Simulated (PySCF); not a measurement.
# What PBE0 and HSE06 cost for C5H8O4

C5H8O4 (SMILES O=C1OCCC(CO)O1) has 17 atoms, and is taken here as neutral and with spin multiplicity 1. An NMR calculation at the HSE06/ANO-RCC-VDZP level (166 basis functions) needed 2.7 min in PySCF, on 1 thread of an Arm Neoverse V1.

Neighbour distances: C–O 1.19 to 1.43 Å, C–C 1.52 to 1.54 Å, O–H 0.97 Å, C–H 1.09 to 1.10 Å. NMR calculations, computed with PySCF 2.14.0 (with in-house routines). Settings: ANO-RCC-VDZP (166 functions); density fitting.
- HSE06 (also field gradients): 2.7 min on 1 thread of an Arm Neoverse V1; mean C shielding 111.4 ppm, mean H shielding 28.50 ppm, HOMO–LUMO gap 7.40 eV
- PBE0: 43 s on 1 thread of an Arm Neoverse V2; mean C shielding 112.1 ppm, mean H shielding 28.50 ppm, HOMO–LUMO gap 8.14 eV

No cost ratio is given, since the runs differ in hardware and settings.

Each time is the wall time of a single run on a shared host, where other jobs can slow it. Results belong to these settings; their convergence is not shown here.
